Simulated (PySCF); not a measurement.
# What HCTH407 and PBE0 cost for C4H12O2Si

C4H12O2Si (SMILES CCCO[SiH2]OC) has 19 atoms, and is taken here as neutral and with spin multiplicity 1. An NMR calculation at the PBE0/pcSseg-1 level (186 basis functions) took 35 s in PySCF, on 1 thread of an Arm Neoverse N1.

Neighbour distances include: Si–O 1.61 to 1.63 Å, C–O 1.39 to 1.40 Å, C–C 1.52 to 1.53 Å, Si–H 1.46 to 1.47 Å. NMR calculation, run with PySCF 2.14.0 (with in-house routines). Settings: pcSseg-1 (186 functions); density fitting. PBE0 took 35 s on 1 thread of an Arm Neoverse N1. Result: mean C shielding 146.7 ppm, mean H shielding 28.80 ppm, HOMO–LUMO gap 9.01 eV.

Another geometry was used too. Neighbour distances include: Si–O 1.61 Å, C–O 1.40 Å, C–C 1.53 Å, Si–H 1.44 Å. NMR calculation, run with PySCF 2.14.0 (with in-house routines). Settings: pcSseg-1 (186 functions); density fitting; continuum solvent, chloroform. HCTH407 took 42 s on 1 thread of an Arm Neoverse N1. Result: mean C shielding 138.8 ppm, mean H shielding 28.37 ppm, HOMO–LUMO gap 6.64 eV.

Times are wall-clock times, each measured once on a shared host, where other jobs can slow it. Results belong to these settings; their convergence is not shown here.
